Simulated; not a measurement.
# The cost of calculations on CH6AlLiOSi

CH6AlLiOSi has 11 atoms, and is taken here as neutral and with spin multiplicity 1. A run at the r²SCAN-D4/def2-SVP level (103 basis functions) took 1.6 s, on 2 threads of an Intel Xeon Platinum 8375C (Ice Lake).

Neighbour distances include: Si–O 1.83 Å, Al–O 1.64 Å, Si–C 1.92 Å, Li–Si 2.41 Å. Single points, run with an electronic-structure code. Each run used 2 threads of an Intel Xeon Platinum 8375C (Ice Lake).

| Method | Basis | Energy (hartree) | Wall time | Notes |
| --- | --- | --- | --- | --- |
| r²SCAN-D4 | def2-SVP (103 functions) | −656.06493 | 1.6 s | no search from other starts |
| HF | STO-3G (39 functions) | −646.78368 | 0.20 s |  |

No cost ratio is given, since the runs differ in settings.

The r²SCAN-D4/def2-SVP run was launched with `dft run input.yaml --threads 2 --pin off --max-ram 4350MiB --events-out events.jsonl --progress --plain --runs-dir runs`.

Times are wall-clock times, each measured once on a host shared with other jobs, which makes it rough. The times of the program are those of a development build of December 2026. Unless noted, its times include a search for a lower state from other starts. The results hold for the settings shown, and need not be converged.
